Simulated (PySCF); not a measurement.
# C5H5N at 8 levels of theory: results, times and hardware

C5H5N (SMILES C=CC=CC#N) has 11 atoms, and is taken here as neutral and with spin multiplicity 3, which need not be its ground state. A run at the B2PLYP/def2-SVP level (109 basis functions) finished in 99 s in PySCF, on 1 thread of an Arm Neoverse V2.

Neighbour distances: C–N 1.15 Å, C–C 1.33 to 1.44 Å, C–H 1.08 Å. Single points, computed with PySCF 2.14.0. Settings: unrestricted. Each run used 1 thread of an Arm Neoverse V2.

| Method | Basis | Energy (hartree) | Dipole (D) | Wall time | Notes |
| --- | --- | --- | --- | --- | --- |
| revPBE | def2-SVP (109 functions) | −247.88512 | 4.12 | 77 s |  |
| TPSS | def2-SVP (109 functions) | −247.99921 | 4.20 | 3.4 min |  |
| r²SCAN | def2-SVP (109 functions) | −247.79927 | 4.32 | 3.6 min |  |
| HF | 3-21G (64 functions) | −245.20159 | 3.84 | 1.2 s |  |
| B3LYP | def2-SVP (109 functions) | −247.94923 | 4.24 | 85 s |  |
| M06-2X | def2-SVP (109 functions) | −247.81880 | 4.47 | 3.5 min |  |
| PBE0 | def2-SVP (109 functions) | −247.64685 | 4.31 | 83 s |  |
| B2PLYP | def2-SVP (109 functions) | −247.67233 | – | 99 s | 6 frozen orbitals |

At the same numerical settings on the same kind of machine, r²SCAN/def2-SVP took about 2.8 times as long as revPBE/def2-SVP, PBE0/def2-SVP about 1.1 times and B2PLYP/def2-SVP about 1.3 times. ⟨S²⟩ of the unrestricted determinant reaches 2.32, against 2.00 for a pure spin state.

The B2PLYP/def2-SVP run was launched with `OMP_NUM_THREADS=1 python input.py`.

Times are wall-clock times, each measured once on a host shared with other jobs, which makes it rough. The results hold for the settings shown, and need not be converged.
